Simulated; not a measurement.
# C2H8NO2Sc at 2 levels of theory: results, times and hardware

C2H8NO2Sc has 14 atoms, and is taken here with a charge of +1 and with spin multiplicity 2. A run at the PBE0/def2-SVPD level (204 basis functions) needed 17 s, on 2 threads of an Arm Neoverse V2. Every run below took under a minute.

Neighbour distances include: Sc–O 1.87 Å, Sc–N 1.98 Å, Sc–C 3.03 Å, C–N 1.44 Å. Single point, run with an electronic-structure code. Settings: def2-SVPD (204 functions); unrestricted. PBE0 took 17 s on 2 threads of an Arm Neoverse V2. Result: energy −1046.01140 hartree.

Another geometry was used too. Neighbour distances include: Sc–O 1.88 Å, Sc–N 1.99 Å, Sc–C 3.04 Å, C–N 1.44 Å. Single point with forces, computed with an electronic-structure code. Settings: pcseg-2 (318 functions); unrestricted. r²SCAN took 29 s on 4 threads of an Arm Neoverse V1. Result: energy −1046.75225 hartree.

The PBE0/def2-SVPD run was launched with `dft run input.yaml --threads 2 --pin off --max-ram 6090MiB --events-out events.jsonl --progress --plain --runs-dir runs`.

Times are wall-clock times, each measured once on a shared host, where other jobs can slow it. The program was a development build of December 2026, and later builds may differ in speed. Unless noted, its times include a search for a lower state from other starts. Results belong to these settings; their convergence is not shown here.
